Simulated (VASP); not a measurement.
The cost of calculations on YIn

The system is a crystal of composition YIn. A relaxation of cell and atoms at the r²SCAN level (2 atoms, 6×6×6 k mesh) took 4.4 min in VASP, with 1 MPI rank on an Intel Xeon 6975P-C (Granite Rapids).

Starting cell: 2 atoms, space group F-43m, edges of 4.681 Å, angles of 60°, 36.26 Å³ per atom. Relaxation of cell and atoms, run with VASP 6.6.1. Settings: plane waves to 500 eV with PAW (In_d, Y_sv); a 6×6×6 k mesh; no spin polarisation. PBEsol took 40 s with 1 MPI rank on an AMD EPYC 9R45 (Zen 5). Result: relaxed volume 40.51 Å³/atom, no gap.

Starting cell: 2 atoms, space group F-43m, edges of 4.497 Å, angles of 60°, 32.16 Å³ per atom. Relaxation of cell and atoms, computed with VASP 6.6.1. Settings: plane waves to 550 eV with PAW (In_d, Y_sv); a 6×6×6 k mesh; no spin polarisation. r²SCAN took 4.4 min with 1 MPI rank on an Intel Xeon 6975P-C (Granite Rapids). Result: relaxed volume 42.49 Å³/atom, no gap.

The time of r²SCAN includes a first relaxation with PBE, which took 35 s.

Each step of the r²SCAN run was launched with:
    mpirun -np 1 vasp_std > vasp.out

Each time is the wall time of a single run on a host shared with other jobs, which makes it rough. The results hold for the settings shown, and need not be converged.
